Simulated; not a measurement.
# PbF4: results and run times by method

The system is a crystal of composition PbF4. A relaxation of cell and atoms at the r²SCAN+rVV10 level (10 atoms, 6×6×6 k mesh) needed 2.6 min, on 4 threads of an Arm Neoverse V2. Every run below took under five minutes.

Starting cell: 10 atoms, space group Cmmm, edges of 5.892, 5.892 and 7.373 Å, angles of 128.6°, 128.6° and 72.9°, 15.42 Å³ per atom. Relaxation of cell and atoms, computed with an electronic-structure code. Settings: plane waves to 500 eV with PAW; a 6×6×6 k mesh; no spin polarisation. r²SCAN+rVV10 took 2.6 min on 4 threads of an Arm Neoverse V2. Result: relaxed volume 13.19 Å³/atom, gap 2.30 eV.

Starting cell: 10 atoms, space group C2/m, edges of 5.732, 5.732 and 6.865 Å, angles of 125°, 125° and 58.6°, 14.50 Å³ per atom. Relaxation of cell and atoms, run with an electronic-structure code. Settings: plane waves to 420 eV with PAW; a 6×6×4 k mesh; no spin polarisation. PBEsol took 3.5 min on 4 threads of an Arm Neoverse V2. Result: relaxed volume 15.42 Å³/atom, gap 2.22 eV.

The r²SCAN+rVV10 run was launched with `dft run input.yaml --threads 4 --pin off --max-ram 4608MiB --backend cpu --events-out ev --progress --plain --runs-dir out`.

Each time is the wall time of a single run on a host shared with other jobs, which makes it rough. The times of the program are those of a development build of December 2026. Gaps are read on the k mesh, which can miss the band edges. The results hold for the settings shown, and need not be converged.
